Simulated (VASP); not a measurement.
# Timings for NaH6TeO6F: PBE and r²SCAN

The system is a crystal of composition NaH6TeO6F. A run at the r²SCAN level (15 atoms, 4×4×4 k mesh) took 5.0 min in VASP, with 1 MPI rank on an Intel Xeon Platinum 8488C (Sapphire Rapids).

Cell: 15 atoms, space group R3, edges of 5.709 Å, angles of 64.6°, 9.66 Å³ per atom. Single points with forces, stress and field gradients, run with VASP 6.6.1. Settings: a 4×4×4 k mesh; no spin polarisation. Each run used 1 MPI rank on an Intel Xeon Platinum 8488C (Sapphire Rapids).
- PBE (plane waves to 520 eV with PAW (F, H, Na_pv, O, Te)): 87 s; gap 3.58 eV, pressure 0.1 GPa, largest force 0.058 eV/Å
- r²SCAN (plane waves to 580 eV with PAW (F, H, Na_pv, O, Te)): 5.0 min; gap 4.18 eV, pressure −5.3 GPa, largest force 0.569 eV/Å

No cost ratio is given, since the runs differ in settings. The time of r²SCAN includes a first step with PBE, which took 84 s.

Each step of the r²SCAN run was launched with `mpirun -np 1 vasp_std > vasp.out`.

Times are wall-clock times, each measured once on a shared host, where other jobs can slow it. Gaps are read on the k mesh, which can miss the band edges. The results hold for the settings shown, and need not be converged.
